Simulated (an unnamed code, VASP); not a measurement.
How long does r²SCAN take for MgAuI3?

The system is a crystal of composition MgAuI3. A relaxation of cell and atoms at the r²SCAN+rVV10 level (10 atoms, 6×6×2 k mesh) needed 4.2 min in the unnamed code, on 4 threads of an Arm Neoverse V1.

Starting cell: 10 atoms, space group Cmcm, edges of 7.077, 7.077 and 10.961 Å, angles of 90°, 90° and 147.1°, 29.78 Å³ per atom. Relaxation of cell and atoms, run with the unnamed code. Settings: plane waves to 500 eV with PAW; a 6×6×2 k mesh; no spin polarisation. r²SCAN+rVV10 took 4.2 min on 4 threads of an Arm Neoverse V1. Result: relaxed volume 31.08 Å³/atom, gap 0.25 eV.

The cell is the same as at the start above. Single point with forces, stress and fields on a grid, run with VASP 6.6.1. Settings: plane waves to 600 eV with PAW (Au, I, Mg); a 6×6×2 k mesh; no spin polarisation; PBEsol. Result: no gap, pressure 0.0 GPa, largest force 0.007 eV/Å.

The r²SCAN+rVV10 run was launched with:
    dft run input.yaml --threads 4 --pin off --max-ram 4608MiB --backend cpu --events-out ev --progress --plain --runs-dir out

Times are wall-clock times, each measured once on a host shared with other jobs, which makes it rough. The times of the unnamed code are those of a development build of December 2026. Gaps are read on the k mesh, which can miss the band edges. The results hold for the settings shown, and need not be converged.
